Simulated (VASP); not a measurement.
Fe at 2 levels of theory: results, times and hardware

The system is a crystal of composition Fe. A relaxation of cell and atoms at the r²SCAN level (1 atom, 8×8×8 k mesh) needed 48 s in VASP, with 1 MPI rank on an Intel Xeon 6975P-C (Granite Rapids). Every run below took under a minute.

Starting cell: 1 atom, space group Pm-3m, edges of 2.307 Å, angles of 90°, 12.29 Å³ per atom. Relaxations of cell and atoms, computed with VASP 6.6.1. Further output: populations. Settings: plane waves to 600 eV with PAW (Fe); an 8×8×8 k mesh; spin-polarised.

Method  Relaxed volume (Å³/atom)  Gap (eV)  Net moment (μB)  Wall time  Hardware
PBE     13.15                     none      2.27             23 s       1 MPI rank, virtual AMD Turin
r²SCAN  13.78                     none      2.75             48 s       1 MPI rank, Intel Xeon 6975P-C (Granite Rapids)

No ratio is drawn from the two times, since the runs differ in hardware and settings. The cell relaxes to 13.78 Å³ per atom with r²SCAN, against 13.15 with PBE. The time of r²SCAN includes a first step with PBE, which took 6.1 s. A busy host probably lengthened the run of PBE.

Each step of the r²SCAN run was launched with:
    mpirun -np 1 vasp_std > vasp.out

Each time is the wall time of a single run on a host shared with other jobs, which makes it rough. The results hold for the settings shown, and need not be converged.
